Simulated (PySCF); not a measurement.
# How long does PBE0 take for C5H3F5O?

C5H3F5O (SMILES O=C=CCC(F)(F)C(F)(F)F) has 14 atoms, and is taken here as neutral and with spin multiplicity 1. An NMR calculation at the PBE0/pcSseg-1 level (202 basis functions) needed 86 s in PySCF, on 1 thread of an Intel Xeon at 2.5 GHz.

Neighbour distances: C–F 1.32 to 1.35 Å, C–O 1.16 Å, C–C 1.32 to 1.54 Å, C–H 1.09 to 1.10 Å. TDDFT calculation with polarisability, computed with PySCF 2.14.0 (with in-house routines). Settings: def2-SVPD (262 functions); density fitting; continuum solvent, chloroform. CAM-B3LYP (6 singlets) took 2.7 min on 1 thread of an Intel Xeon at 2.5 GHz. Result: lowest singlet excitation 3.69 eV, HOMO–LUMO gap 8.41 eV.

The geometry is the same as above. NMR calculation with field gradients, run with PySCF 2.14.0 (with in-house routines). Settings: pcSseg-1 (202 functions); density fitting; continuum solvent, chloroform. PBE0 took 86 s on 1 thread of an Intel Xeon at 2.5 GHz. Result: mean C shielding 88.4 ppm, mean H shielding 28.37 ppm, HOMO–LUMO gap 5.89 eV.

Times are wall-clock times, each measured once on a host shared with other jobs, which makes it rough. Results belong to these settings; their convergence is not shown here.
